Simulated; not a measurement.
# AlN at 3 levels of theory: results, times and hardware

The system is a periodic cell of composition AlN. A run at the PBE0 level (192 atoms, 1×1×1 shifted k mesh) needed 4.3 min, on one NVIDIA H100 GPU and 2 threads of an AMD EPYC 7R13 (Zen 3). Every run below took under five minutes.

Cell: 192 atoms, space group P6_3mc, edges of 12.455, 16.180 and 9.967 Å, angles of 90°, 10.46 Å³ per atom. Single points with forces, populations and analysis of states, run with an electronic-structure code. Settings: plane waves to 420 eV with PAW; a 1×1×1 shifted k mesh; no spin polarisation; symmetry off. Hardware for each run: one NVIDIA H100 GPU and 2 threads of an AMD EPYC 7R13 (Zen 3).

| Method | Gap (eV) | Largest force (eV/Å) | Wall time |
| --- | --- | --- | --- |
| LDA | 4.93 | 0.011 | 11 s |
| PBE | 4.92 | 0.003 | 11 s |
| PBE0 | 7.06 | 0.004 | 4.3 min |

No ratio to PBE is drawn for PBE0, because of a GPU on a shared host. The gap is 2.14 eV wider with PBE0 than with PBE.

The PBE0 run was launched with `dft run in.yaml --threads 2 --pin off --max-ram 19000MiB --runs-dir r --events-out ev --progress --plain --backend cuda --devices 0, --max-vram 18GiB`.

Times are wall-clock times, each measured once on a shared host, where other jobs can slow it. Other jobs may have used the GPU too. The times of the program are those of a development build of December 2026. Gaps are read on the k mesh, which can miss the band edges. Results belong to these settings; their convergence is not shown here.
